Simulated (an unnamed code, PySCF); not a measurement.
# CH3F2Y: results and run times by method

CH3F2Y has 7 atoms, and is taken here as neutral and with spin multiplicity 1. A run at the CCSD(T)/def2-TZVPP level (191 basis functions) took 13 min in PySCF, on 2 threads of an Intel Xeon Platinum 8488C (Sapphire Rapids).

Neighbour distances: Y–F 1.99 Å, Y–C 2.35 Å, C–H 1.10 Å. Single points, run with PySCF 2.14.0. Settings: def2-TZVPP (191 functions); density fitting; core potential. Hardware for each run: 2 threads of an Intel Xeon Platinum 8488C (Sapphire Rapids).

| Method | Energy (hartree) | Correlation energy (hartree) | HOMO–LUMO gap (eV) | Dipole (D) | Wall time | Notes |
| --- | --- | --- | --- | --- | --- | --- |
| PBE-D4 | −277.95844 | – | 2.80 | 2.84 | 11 s |  |
| SVWN5 | −276.43849 | – | 2.84 | 2.83 | 7.5 s |  |
| r²SCAN-D4 | −278.10680 | – | 3.52 | 2.98 | 16 s |  |
| B3LYP-D4 | −278.22390 | – | 4.20 | 2.99 | 8.1 s |  |
| PBE0-D4 | −277.94517 | – | 4.80 | 3.01 | 8.1 s |  |
| ωB97M-V | −278.04779 | – | 8.21 | 3.04 | 46 s |  |
| B2PLYP | −277.97534 | – | – | – | 9.0 s | 3 frozen orbitals |
| MP2 | −277.60076 | −0.94674 | – | – | 2.9 s | 3 frozen orbitals |
| CCSD(T) | −277.64606 | −0.99203 | – | – | 13 min | 3 frozen orbitals |

At the same numerical settings on the same kind of machine, ωB97M-V took about 4.3 times as long as PBE-D4, B2PLYP about 0.83 times and CCSD(T) about 71 times. A ratio under one can come from fewer iterations or a quieter host. No ratio to PBE-D4 is drawn for MP2, because of a very short run. MP2 gives 95 % of the correlation energy of CCSD(T).

Neighbour distances: Y–F 1.99 Å, Y–C 2.35 Å, C–H 1.10 Å. Single points, computed with the unnamed code. Settings: def2-SVP (88 functions); core potential. Each run used 1 thread of an Arm Neoverse V2.

| Method | Energy (hartree) | Correlation energy (hartree) | HOMO–LUMO gap (eV) | Notes |
| --- | --- | --- | --- | --- |
| BLYP | −277.81968 | – | 2.51 |  |
| HF | −276.35009 | – | 9.79 |  |
| MP2 | −277.05314 | −0.70304 | – | 3 frozen orbitals |
| CCSD(T) | −277.09067 | −0.74058 | – | 3 frozen orbitals |

MP2 gives 95 % of the correlation energy of CCSD(T).

The CCSD(T)/def2-TZVPP run was launched with `python input.py`.

Times are wall-clock times, each measured once on a host shared with other jobs, which makes it rough. Results belong to these settings; their convergence is not shown here.
